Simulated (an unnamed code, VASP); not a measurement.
# How long does r²SCAN take for CO2?

The system is a crystal of composition CO2. A relaxation of cell and atoms at the r²SCAN level (12 atoms, 6×6×6 k mesh) took 1.9 min in the unnamed code, on 2 threads of a virtual AMD Turin (Zen 5).

Starting cell: 12 atoms, space group Imma, edges of 6.404 Å, angles of 136.2°, 94.4° and 101.6°, 14.02 Å³ per atom. Relaxation of cell and atoms, computed with the unnamed code. Settings: plane waves to 500 eV with PAW; a 6×6×6 k mesh; no spin polarisation. r²SCAN took 1.9 min on 2 threads of a virtual AMD Turin (Zen 5). Result: relaxed volume 10.99 Å³/atom, gap 4.96 eV.

Another cell: 12 atoms, space group Imma, edges of 5.962 Å, angles of 136.3°, 93.9° and 102°, 11.29 Å³ per atom. Single point with forces and stress, computed with VASP 6.6.1. Settings: plane waves to 520 eV with PAW (C, O); a 6×6×6 k mesh; no spin polarisation; PBE. Result: gap 4.30 eV, pressure 0.8 GPa, largest force 0.089 eV/Å.

The r²SCAN run was launched with `dft run input.yaml --threads 2 --pin off --max-ram 5120MiB --backend cpu --events-out ev --progress --plain --runs-dir out`.

Times are wall-clock times, each measured once on a host shared with other jobs, which makes it rough. The unnamed code was a development build of December 2026, and later builds may differ in speed. Gaps are read on the k mesh, which can miss the band edges. Results belong to these settings; their convergence is not shown here.
